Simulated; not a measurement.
# Timings for Ba3MgO4: PBE and r²SCAN

The system is a crystal of composition Ba3MgO4. A run at the r²SCAN level (8 atoms, 6×6×6 k mesh) needed 9.0 s, on 2 threads of an Arm Neoverse V2. Every run below took under ten seconds.

Cell: 8 atoms, space group Pm-3m, edges of 5.356 Å, angles of 90°, 19.21 Å³ per atom. Single points with forces, stress and bands on a path, run with an electronic-structure code. Settings: a 6×6×6 k mesh; no spin polarisation. Each run used 2 threads of an Arm Neoverse V2.

| Method | Basis | Gap (eV) | Pressure (GPa) | Wall time |
| --- | --- | --- | --- | --- |
| PBE | PAW, 420 eV | 0.52 | 1.3 | 4.0 s |
| r²SCAN | PAW, 500 eV | 1.13 | 0.0 | 9.0 s |

No cost ratio is given, since the runs differ in settings.

The r²SCAN run was launched with `dft run input.yaml --threads 2 --pin off --max-ram 3686MiB --backend cpu --events-out ev --progress --plain --runs-dir out`.

Times are wall-clock times, each measured once on a shared host, where other jobs can slow it. The program was a development build of December 2026, and later builds may differ in speed. Gaps are read on the k mesh, which can miss the band edges. Results belong to these settings; their convergence is not shown here.
